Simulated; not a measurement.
# Timings for K3Sn3I9: PBE, RPA@PBE and more

K3Sn3I9 has 15 atoms, and is taken here as neutral and with spin multiplicity 1. A run at the RPA@PBE/def2-SVP level (384 basis functions) took 14 s, on one NVIDIA H100 GPU and 2 threads of an AMD EPYC 7R13 (Zen 3), building on an earlier run. Every run below took under a minute.

Neighbour distances: Sn–I 2.83 to 3.06 Å, K–I 3.27 to 4.00 Å, K–K 4.32 Å. Single points, run with an electronic-structure code. Settings: no search from other starts. Each one ran with one NVIDIA H100 GPU and 2 threads of an AMD EPYC 7R13 (Zen 3).
- PBE-D4 (def2-SVP, 384 functions; core potential; started from an earlier run): 4.0 s; energy −5121.84112 hartree, HOMO–LUMO gap 2.34 eV
- r²SCAN-D4 (def2-TZVP, 699 functions; density fitting; core potential; started from an earlier run): 7.0 s; energy −5124.09696 hartree, HOMO–LUMO gap 2.73 eV
- HF (STO-3G, 363 functions): 8.1 s; energy −81326.33386 hartree, HOMO–LUMO gap 8.51 eV
- PBE0-D4 (def2-SVP, 384 functions; core potential; started from an earlier run): 9.0 s; energy −5122.24657 hartree, HOMO–LUMO gap 3.91 eV
- MP2 (def2-SVP, 384 functions; 63 frozen orbitals; core potential; started from an earlier run): 7.0 s; energy −5109.51198 hartree, correlation energy −1.54939 hartree
- RPA@PBE (def2-SVP, 384 functions; 63 frozen orbitals; core potential; started from an earlier run): 14 s; energy −5110.21293 hartree, correlation energy −2.38624 hartree

No ratio to PBE-D4/def2-SVP is drawn for the higher levels, because of different settings or a start from an earlier run.

The RPA@PBE/def2-SVP run was launched with `dft run in.yaml --threads 2 --pin off --events-out ev --progress --plain --max-ram 22528MiB --backend cuda --devices 0, --max-vram 18GiB`.

Each time is the wall time of a single run on a host shared with other jobs, which makes it rough. Other jobs may have used the GPU too. The times of the program are those of a development build of December 2026. The results hold for the settings shown, and need not be converged.
